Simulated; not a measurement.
# What PBE and HSE06 cost for LiSi15C15

The system is a supercell of composition LiSi15C15 with a charge of +1 per cell. A run at the HSE06 level (31 atoms, 1×1×1 shifted k mesh) took 24 s, on one NVIDIA H100 GPU and 2 threads of an AMD EPYC 7R13 (Zen 3), building on an earlier run.

Cell: 31 atoms, edges of 6.188, 6.188 and 10.129 Å, angles of 90°, 90° and 120°, 10.84 Å³ per atom. Single points with forces, computed with an electronic-structure code. Settings: a 1×1×1 shifted k mesh; no spin polarisation. Each run used one NVIDIA H100 GPU and 2 threads of an AMD EPYC 7R13 (Zen 3).
- LDA (plane waves to 420 eV with PAW): 28 s; gap 1.02 eV, largest force 0.166 eV/Å
- PBE (plane waves to 550 eV with PAW): 24 s; gap 1.06 eV, largest force 0.008 eV/Å
- r²SCAN (plane waves to 500 eV with PAW): 29 s; gap 1.21 eV, largest force 0.190 eV/Å
- HSE06 (plane waves to 420 eV with PAW; started from an earlier run; also populations and analysis of states): 24 s; largest force 0.251 eV/Å

No ratio to PBE is drawn for r²SCAN or HSE06, since the runs differ in settings. At one k point in this cell, the results of HSE06 may be off.

Times are wall-clock times, each measured once on a host shared with other jobs, which makes it rough. Other jobs may have used the GPU too. The times of the program are those of a development build of December 2026. Gaps lie between the cell's highest filled and lowest empty level on the k mesh. The 1×1×1 mesh is coarse, and a denser one would cost more. Results belong to these settings; their convergence is not shown here.
